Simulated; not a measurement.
# What r²SCAN and CCSD(T) cost for C3H7BZn

C3H7BZn has 12 atoms, and is taken here as neutral and with spin multiplicity 1. A run at the CCSD(T)/def2-SVP level (122 basis functions) took 25 s, on 2 threads of an Arm Neoverse V2.

Neighbour distances include: Zn–B 2.20 Å, C–C 1.35 to 1.50 Å, B–C 1.55 Å, C–H 1.09 to 1.10 Å. Single points, run with an electronic-structure code. Each run used 2 threads of an Arm Neoverse V2.
- PBE0 (def2-SVPD, 170 functions; also forces): 5.4 s; energy −1921.95781 hartree, HOMO–LUMO gap 4.07 eV, dipole 1.85 D
- MP2 (def2-TZVPP, 286 functions; 9 frozen orbitals): 11 s; energy −1921.61775 hartree, correlation energy −1.45208 hartree
- CCSD(T) (def2-SVP, 122 functions; 9 frozen orbitals): 25 s; energy −1920.70326 hartree, correlation energy −0.93691 hartree

No ratio to PBE0/def2-SVPD is drawn for MP2/def2-TZVPP or CCSD(T)/def2-SVP, since the runs differ in settings.

Another geometry was used too. Neighbour distances include: Zn–B 2.12 Å, C–C 1.34 to 1.49 Å, B–C 1.57 Å, C–H 1.08 to 1.11 Å. Single point, run with an electronic-structure code. Settings: def2-SVP (122 functions); no search from other starts. r²SCAN-D4 took 2.4 s on 2 threads of an Arm Neoverse V2. Result: energy −1922.25440 hartree.

The CCSD(T)/def2-SVP run was launched with `dft run input.yaml --threads 2 --pin off --max-ram 4350MiB --events-out events.jsonl --progress --plain --runs-dir runs`.

Each time is the wall time of a single run on a shared host, where other jobs can slow it. The times of the program are those of a development build of December 2026. Unless noted, its times include a search for a lower state from other starts. Results belong to these settings; their convergence is not shown here.
